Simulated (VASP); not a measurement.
# Ti3Si6O: results and run times by method

The system is a slab of composition Ti3Si6O. A run at the r²SCAN level (10 atoms, 7×7×1 k mesh) took 30 min in VASP, with 1 MPI rank on an Intel Xeon 6975P-C (Granite Rapids).

Cell: 10 atoms, edges of 4.760, 4.760 and 23.258 Å, angles of 90°, 90° and 119.7°. Single points with forces and stress, run with VASP 6.6.1. Settings: plane waves to 520 eV with PAW (O, Si, Ti_sv); a 7×7×1 k mesh; no spin polarisation.

| Method | Gap (eV) | Largest force (eV/Å) | Wall time | Hardware | Notes |
| --- | --- | --- | --- | --- | --- |
| LDA | none | 0.315 | 16 min | 1 MPI rank, Intel Xeon (Emerald Rapids) |  |
| r²SCAN | none | 0.236 | 30 min | 1 MPI rank, Intel Xeon 6975P-C (Granite Rapids) | also fields on a grid |

No cost ratio is given, since the runs differ in hardware and settings. The time of r²SCAN includes a first step with PBE, which took 8.9 min.

Each step of the r²SCAN run was launched with `mpirun -np 1 vasp_std > vasp.out`.

Each time is the wall time of a single run on a host shared with other jobs, which makes it rough. Results belong to these settings; their convergence is not shown here.
